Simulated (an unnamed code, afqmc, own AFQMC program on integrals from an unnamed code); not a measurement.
# CH3Si: results and run times by method

CH3Si has 5 atoms, and is taken here with a charge of +1 and with spin multiplicity 3, which need not be its ground state. A run at the CCSDT(Q)/cc-pVTZ level (106 basis functions) needed 14 s in the unnamed code, on one NVIDIA H100 GPU and 2 threads of an AMD EPYC 7R13 (Zen 3).

Neighbour distances: Si–C 1.70 Å, Si–H 1.50 Å, C–H 1.08 to 1.09 Å. Single points, run with the unnamed code.

| Method | Basis | Energy (hartree) | Correlation energy (hartree) | Wall time | Hardware | Notes |
| --- | --- | --- | --- | --- | --- | --- |
| PBE | cc-pVTZ (106 functions) | −328.78284 | – | 1.9 s | 1 × NVIDIA H100 + 2 threads, AMD EPYC 7R13 (Zen 3) | unrestricted |
| revPBE | cc-pVTZ (106 functions) | −328.92466 | – | 3.1 s | 1 × NVIDIA H100 + 2 threads, AMD EPYC 7R13 (Zen 3) | unrestricted |
| r²SCAN | cc-pVTZ (106 functions) | −328.94247 | – | 3.3 s | 1 × NVIDIA H100 + 2 threads, AMD EPYC 7R13 (Zen 3) | unrestricted |
| HF | cc-pVTZ (106 functions) | −328.20086 | – | 0.94 s | 1 thread, AMD EPYC 7R13 (Zen 3) | unrestricted |
| B3LYP | cc-pVTZ (106 functions) | −329.01614 | – | 2.0 s | 1 × NVIDIA H100 + 2 threads, AMD EPYC 7R13 (Zen 3) | unrestricted |
| PBE0 | cc-pVTZ (106 functions) | −328.81941 | – | 4.0 s | 1 × NVIDIA H100 + 2 threads, AMD EPYC 7R13 (Zen 3) | unrestricted |
| ωB97M-V | cc-pVTZ (106 functions) | −328.94395 | – | 2.5 s | 1 × NVIDIA H100 + 2 threads, AMD EPYC 7R13 (Zen 3) | unrestricted |
| B2PLYP | cc-pVTZ (106 functions) | −328.83333 | – | 2.3 s | 1 × NVIDIA H100 + 2 threads, AMD EPYC 7R13 (Zen 3) | 6 frozen orbitals; unrestricted |
| MP2 | def2-mTZVP (50 functions) | −328.39219 | −0.21021 | 0.94 s | 1 thread, Arm Neoverse V1 | no frozen orbitals; unrestricted; also forces |
| RPA@PBE | cc-pVTZ (106 functions) | −328.60563 | −0.42690 | 2.1 s | 1 × NVIDIA H100 + 2 threads, AMD EPYC 7R13 (Zen 3) | 6 frozen orbitals; unrestricted |
| CCSD(T) | cc-pVTZ (106 functions) | −328.45162 | −0.25075 | 4.7 s | 1 × NVIDIA H100 + 2 threads, AMD EPYC 7R13 (Zen 3) | 6 frozen orbitals; unrestricted |
| CCSD(T) | def2-QZVPP (217 functions) | −328.47319 | −0.26331 | 3.9 s | 1 × NVIDIA H100 + 1 thread, AMD EPYC 7R13 (Zen 3) | 6 frozen orbitals; unrestricted |
| CCSDT | 6-31G (28 functions) | −328.23677 | −0.13208 | 2.4 s | 1 thread, Arm Neoverse V1 | 6 frozen orbitals; restricted open-shell |
| CCSDT(Q) | cc-pVTZ (106 functions) | −328.45300 | −0.25213 | 14 s | 1 × NVIDIA H100 + 2 threads, AMD EPYC 7R13 (Zen 3) | 6 frozen orbitals; unrestricted |

No ratio to PBE/cc-pVTZ is drawn for the higher levels, because of different hardware or settings or searches for a lower state. CCSDT(Q)/cc-pVTZ lies 1.38 millihartree below CCSD(T)/cc-pVTZ. A busy host probably lengthened the runs of revPBE/cc-pVTZ, B2PLYP/cc-pVTZ and CCSD(T)/cc-pVTZ.

The geometry is the same as above. Single point, run with afqmc (an in-house AFQMC program). Settings: cc-pVDZ (47 functions); unrestricted; 10 correlated electrons; integrals made beforehand. AFQMC/CISD (phaseless, with the CISD trial state; statistical error 0.08 millihartree) result: energy −328.38445 hartree.

The CCSDT(Q)/cc-pVTZ run was launched with `dft run in.yaml --threads 2 --pin off --events-out ev --progress --plain --max-ram 16896MiB --backend cuda --devices 0, --max-vram 18GiB`.

Times are wall-clock times, each measured once on a host shared with other jobs, which makes it rough. Other jobs may have used the GPU too. The times of the unnamed code are those of a development build of December 2026. Unless noted, its times include a search for a lower state from other starts. Results belong to these settings; their convergence is not shown here.
